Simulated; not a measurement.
# Ta23RuO60: results and run times by method

The system is a supercell of composition Ta23RuO60 with a charge of +1 per cell. A run at the HSE06 level (84 atoms, 1×1×1 k mesh) finished in 97 s, on one NVIDIA H100 GPU and 4 threads of an AMD EPYC 7R13 (Zen 3), building on an earlier run. Every run below took under five minutes.

Cell: 84 atoms, edges of 13.272, 13.272 and 10.709 Å, angles of 90°, 90° and 50.9°, 17.42 Å³ per atom. Single points with forces, computed with an electronic-structure code. Settings: a 1×1×1 k mesh; spin-polarised; total moment held. Each run used one NVIDIA H100 GPU and 4 threads of an AMD EPYC 7R13 (Zen 3).
- PBEsol (plane waves to 420 eV with PAW (an earlier set); started from an earlier run): 5.4 s; gap 0.77 eV, largest force 0.022 eV/Å, net moment 2.00 μB
- r²SCAN (plane waves to 500 eV with PAW (an earlier set)): 13 s; gap 1.33 eV, largest force 0.349 eV/Å, net moment 2.00 μB
- HSE06 (plane waves to 420 eV with PAW (an earlier set); started from an earlier run; also populations, field gradients and analysis of states): 97 s; gap 2.47 eV, largest force 1.360 eV/Å, net moment 2.00 μB

No ratio to PBEsol is drawn for r²SCAN or HSE06, since the runs differ in settings. From PBEsol to HSE06 the gap goes from 0.77 to 2.47 eV.

Times are wall-clock times, each measured once on a shared host, where other jobs can slow it. Other jobs may have used the GPU too. The times of the program are those of a development build of December 2026. With spin, its times can include a search for a lower state. Gaps lie between the cell's highest filled and lowest empty level on the k mesh. The results hold for the settings shown, and need not be converged.
